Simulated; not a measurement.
Timings for C7H12: r²SCAN and B3LYP

C7H12 (SMILES C=C1CCCCC1) has 19 atoms, and is taken here as neutral and with spin multiplicity 3, which need not be its ground state. A run at the B3LYP-D4/def2-TZVP level (289 basis functions) needed 6.3 s, on 4 threads of an Intel Xeon 6975P-C (Granite Rapids). Every run below took under ten seconds.

Neighbour distances: C–C 1.33 to 1.54 Å, C–H 1.08 to 1.10 Å. Single point with forces, computed with an electronic-structure code. Settings: def2-TZVP (289 functions); unrestricted. B3LYP-D4 took 6.3 s on 4 threads of an Intel Xeon 6975P-C (Granite Rapids). Result: energy −273.93172 hartree, dipole 0.42 D.

Another geometry was used too. Neighbour distances: C–C 1.32 to 1.53 Å, C–H 1.08 to 1.09 Å. Single point, run with an electronic-structure code. Settings: def2-SVP (158 functions); unrestricted; no search from other starts. r²SCAN-D4 took 5.1 s on 4 threads of an Arm Neoverse V1. Result: energy −273.43429 hartree.

The B3LYP-D4/def2-TZVP run was launched with:
    dft run input.yaml --threads 4 --pin off --max-ram 11264MiB --backend cpu --events-out ev --progress --plain --runs-dir out

Times are wall-clock times, each measured once on a host shared with other jobs, which makes it rough. The times of the program are those of a development build of December 2026. Unless noted, its times include a search for a lower state from other starts. The results hold for the settings shown, and need not be converged.
